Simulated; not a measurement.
# BNOCl2: results and run times by method

BNOCl2 (SMILES [N-]=[O+]B(Cl)Cl) has 5 atoms, and is taken here as neutral and with spin multiplicity 3, which need not be its ground state. A run at the CCSD(T)/def2-SVP level (78 basis functions) needed 27 s, on 1 thread of an Intel Xeon at 2.5 GHz (Skylake/Cascade Lake). Every run below took under a minute.

Neighbour distances: B–Cl 1.75 Å, N–O 1.33 Å, B–O 1.38 Å. Single points, run with an electronic-structure code. Settings: unrestricted. Each run used 1 thread of an Intel Xeon at 2.5 GHz (Skylake/Cascade Lake).

| Method | Basis | Energy (hartree) | Correlation energy (hartree) | Wall time | Notes |
| --- | --- | --- | --- | --- | --- |
| MP2 | def2-TZVPP (177 functions) | −1073.95246 | −0.82529 | 16 s | 13 frozen orbitals |
| CCSD(T) | def2-SVP (78 functions) | −1073.31154 | −0.68170 | 27 s | 13 frozen orbitals |

No cost ratio is given, since the runs differ in settings.

The CCSD(T)/def2-SVP run was launched with `dft run input.yaml --threads 1 --pin off --max-ram 2610MiB --events-out events.jsonl --progress --plain --runs-dir runs`.

Times are wall-clock times, each measured once on a host shared with other jobs, which makes it rough. The times of the program are those of a development build of December 2026. Unless noted, its times include a search for a lower state from other starts. Results belong to these settings; their convergence is not shown here.
